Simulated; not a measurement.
# What PBE and CCSD(T) cost for Ge4H12F2

Ge4H12F2 has 18 atoms, and is taken here as neutral and with spin multiplicity 1. A run at the CCSD(T)/def2-TZVPP level (422 basis functions) took 32 s, on one NVIDIA H100 GPU and 4 threads of an AMD EPYC 7R13 (Zen 3). Every run below took under a minute.

Neighbour distances: Ge–Ge 2.42 to 2.43 Å, Ge–F 2.14 Å, Ge–H 1.53 to 1.82 Å, F–H 1.09 Å. No bond of normal length joins Ge4H10F, HF and H, which come within 0.86 Å. The geometry comes from a search for a transition state. Single points, run with an electronic-structure code.

| Method | Basis | Energy (hartree) | Correlation energy (hartree) | HOMO–LUMO gap (eV) | Wall time | Hardware | Notes |
| --- | --- | --- | --- | --- | --- | --- | --- |
| LDA | def2-TZVPP (422 functions) | −8500.98807 | – | – | 2.0 s | 1 × NVIDIA H100 + 4 threads, AMD EPYC 7R13 (Zen 3) |  |
| PBE-D4 | def2-TZVPP (422 functions) | −8513.52972 | – | – | 1.9 s | 1 × NVIDIA H100 + 4 threads, AMD EPYC 7R13 (Zen 3) |  |
| B97M-V | def2-TZVPP (422 functions) | −8513.35753 | – | – | 2.7 s | 1 × NVIDIA H100 + 4 threads, AMD EPYC 7R13 (Zen 3) |  |
| r²SCAN-D4 | def2-TZVPP (422 functions) | −8514.86949 | – | – | 2.2 s | 1 × NVIDIA H100 + 4 threads, AMD EPYC 7R13 (Zen 3) |  |
| HF | STO-3G (94 functions) | −8409.97245 | – | – | 1.5 s | 4 threads, AMD EPYC 7R13 (Zen 3) |  |
| B3LYP-D4 | def2-TZVPP (422 functions) | −8515.20864 | – | – | 2.0 s | 1 × NVIDIA H100 + 4 threads, AMD EPYC 7R13 (Zen 3) |  |
| PBE0-D4 | def2-TZVPP (422 functions) | −8513.74844 | – | 6.24 | 2.1 s | 1 × NVIDIA H100 + 4 threads, AMD EPYC 7R13 (Zen 3) |  |
| ωB97M-V | def2-TZVPP (422 functions) | −8514.41839 | – | – | 2.9 s | 1 × NVIDIA H100 + 4 threads, AMD EPYC 7R13 (Zen 3) |  |
| B2PLYP | def2-TZVPP (422 functions) | −8513.38081 | – | – | 3.0 s | 1 × NVIDIA H100 + 4 threads, AMD EPYC 7R13 (Zen 3) | 38 frozen orbitals |
| MP2 | def2-QZVPP (830 functions) | −8510.27124 | −2.74354 | – | 11 s | 1 × NVIDIA H100 + 4 threads, AMD EPYC 7R13 (Zen 3) | 38 frozen orbitals |
| RPA@PBE | def2-TZVPP (422 functions) | −8509.79264 | −2.59588 | – | 4.0 s | 1 × NVIDIA H100 + 4 threads, AMD EPYC 7R13 (Zen 3) | 38 frozen orbitals |
| CCSD(T) | def2-TZVPP (422 functions) | −8509.08559 | −1.73482 | – | 32 s | 1 × NVIDIA H100 + 4 threads, AMD EPYC 7R13 (Zen 3) | 38 frozen orbitals |

No ratio to PBE-D4/def2-TZVPP is drawn for the higher levels, because of different settings or a GPU on a shared host.

The CCSD(T)/def2-TZVPP run was launched with `dft run in.yaml --threads 4 --pin off --events-out ev --progress --plain --max-ram 63488MiB --backend cuda --devices 0, --max-vram 37GiB`.

Times are wall-clock times, each measured once on a host shared with other jobs, which makes it rough. Other jobs may have used the GPU too. The times of the program are those of a development build of December 2026. Unless noted, its times include a search for a lower state from other starts. The results hold for the settings shown, and need not be converged.
